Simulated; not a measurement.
Y17O24 at 2 levels of theory: results, times and hardware

The system is a supercell of composition Y17O24 with a charge of +3 per cell. A run at the B3LYP level (41 atoms, 1×1×1 shifted k mesh) needed 65 s, on 8 threads of an Arm Neoverse V1, building on an earlier run. Every run below took under five minutes.

Cell: 41 atoms, edges of 9.229 Å, angles of 109.5°, 14.76 Å³ per atom. Single points with forces, run with an electronic-structure code. Settings: plane waves to 420 eV with PAW (an earlier set); a 1×1×1 shifted k mesh; no spin polarisation. Each run used 8 threads of an Arm Neoverse V1.

Method  Gap (eV)  Largest force (eV/Å)  Wall time  Notes
PBE     1.51      8.731                 6.2 s
B3LYP   3.01      9.552                 65 s       started from an earlier run

No ratio is drawn from the two times, since the runs differ in settings. The gap is 1.50 eV wider with B3LYP than with PBE. The forces show that the atoms are well away from equilibrium.

The B3LYP run was launched with:
    dft run input.yaml --threads 8 --pin off --max-ram 18841MiB --backend cpu --events-out ev --progress --plain --runs-dir out

Each time is the wall time of a single run on a shared host, where other jobs can slow it. The times of the program are those of a development build of December 2026. Gaps lie between the cell's highest filled and lowest empty level on the k mesh. The 1×1×1 mesh is coarse, and a denser one would cost more. Results belong to these settings; their convergence is not shown here.
